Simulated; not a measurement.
# C4H7FS2: results and run times by method

C4H7FS2 (SMILES FC1CCSSC1) has 14 atoms, and is taken here as neutral and with spin multiplicity 1. A run at the CCSD(T)/def2-SVP level (141 basis functions) took 7.2 s, on 4 threads of an AMD EPYC 9R45 (Zen 5). Every run below took under ten seconds.

Neighbour distances include: S–S 2.09 Å, C–S 1.84 to 1.85 Å, C–F 1.39 Å, C–C 1.53 to 1.54 Å. Single points, run with an electronic-structure code. Each run used 4 threads of an AMD EPYC 9R45 (Zen 5).

| Method | Basis | Energy (hartree) | Correlation energy (hartree) | Wall time | Notes |
| --- | --- | --- | --- | --- | --- |
| MP2 | def2-TZVPP (337 functions) | −1051.43918 | −1.27353 | 3.3 s | 15 frozen orbitals |
| CCSD(T) | def2-SVP (141 functions) | −1050.68767 | −1.10041 | 7.2 s | 15 frozen orbitals |

No ratio is drawn from the two times, since the runs differ in settings.

Another geometry was used too. Neighbour distances include: S–S 2.03 Å, C–S 1.83 to 1.84 Å, C–F 1.38 Å, C–C 1.52 to 1.53 Å. Single point, computed with an electronic-structure code. Settings: def2-SVP (141 functions); no search from other starts. r²SCAN-D4 took 0.68 s on 4 threads of an AMD EPYC 9R45 (Zen 5). Result: energy −1052.23261 hartree.

The CCSD(T)/def2-SVP run was launched with `dft run input.yaml --threads 4 --pin off --max-ram 7830MiB --events-out events.jsonl --progress --plain --runs-dir runs`.

Each time is the wall time of a single run on a host shared with other jobs, which makes it rough. The times of the program are those of a development build of December 2026. Unless noted, its times include a search for a lower state from other starts. Results belong to these settings; their convergence is not shown here.
